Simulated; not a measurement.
# What PBE and CCSD(T) cost for Be8

Be8 has 8 atoms, and is taken here with a charge of −1 and with spin multiplicity 2. A run at the CCSD(T)/def2-TZVPD level (176 basis functions) finished in 3.0 min, on 4 threads of an Intel Xeon 6975P-C (Granite Rapids), building on an earlier run.

Neighbour distances: Be–Be 2.01 to 2.21 Å. Single points, run with an electronic-structure code. Settings: unrestricted; no search from other starts. Each one ran with 4 threads of an Arm Neoverse V1.

| Method | Basis | Energy (hartree) | Correlation energy (hartree) | Wall time | Notes |
| --- | --- | --- | --- | --- | --- |
| LDA | def2-TZVPD (176 functions) | −116.25578 | – | 2.1 s | started from an earlier run |
| PBE | def2-TZVPD (176 functions) | −117.63723 | – | 9.5 s | started from an earlier run; also forces |
| B97M-V | def2-TZVPD (176 functions) | −118.07092 | – | 40 s | started from an earlier run |
| r²SCAN | def2-TZVPD (176 functions) | −117.80324 | – | 19 s | started from an earlier run |
| HF | 6-31G (72 functions) | −116.80591 | – | 0.75 s |  |
| HSE06 | def2-TZVPD (176 functions) | −117.65658 | – | 6.0 s | started from an earlier run |
| PBE0 | def2-TZVPD (176 functions) | −117.66776 | – | 7.5 s | started from an earlier run |
| ωB97M-V | def2-TZVPD (176 functions) | −117.75623 | – | 44 s | started from an earlier run |
| MP2 | def2-TZVPD (176 functions) | −117.50379 | −0.62399 | 3.7 s | no frozen orbitals; started from an earlier run |
| RPA@PBE | def2-TZVPD (176 functions) | −118.01646 | −1.19186 | 8.5 s | no frozen orbitals; started from an earlier run |

No ratio to PBE/def2-TZVPD is drawn for the higher levels, since the runs differ in settings. ⟨S²⟩ of the unrestricted determinant reaches 1.94, against 0.75 for a pure spin state.

Another geometry was used too. Neighbour distances: Be–Be 2.00 to 2.37 Å. Single points, run with an electronic-structure code. Settings: def2-TZVPD (176 functions); unrestricted; no search from other starts; started from an earlier run. Each one ran with 4 threads of an Intel Xeon 6975P-C (Granite Rapids).

| Method | Energy (hartree) | Correlation energy (hartree) | Wall time | Notes |
| --- | --- | --- | --- | --- |
| PBE | −117.62669 | – | 4.6 s |  |
| CCSD(T) | −117.59253 | −0.72422 | 3.0 min | no frozen orbitals |

No ratio is drawn from the two times, since the runs differ in settings. ⟨S²⟩ of the unrestricted determinant reaches 1.81, against 0.75 for a pure spin state. The T1 diagnostic reaches 0.068, so coupled cluster is less dependable here than usual.

The CCSD(T)/def2-TZVPD run was launched with `dft run in.yaml --threads 4 --pin off --events-out ev --progress --plain --max-ram 3916MiB`.

Times are wall-clock times, each measured once on a host shared with other jobs, which makes it rough. The program was a development build of December 2026, and later builds may differ in speed. Results belong to these settings; their convergence is not shown here.
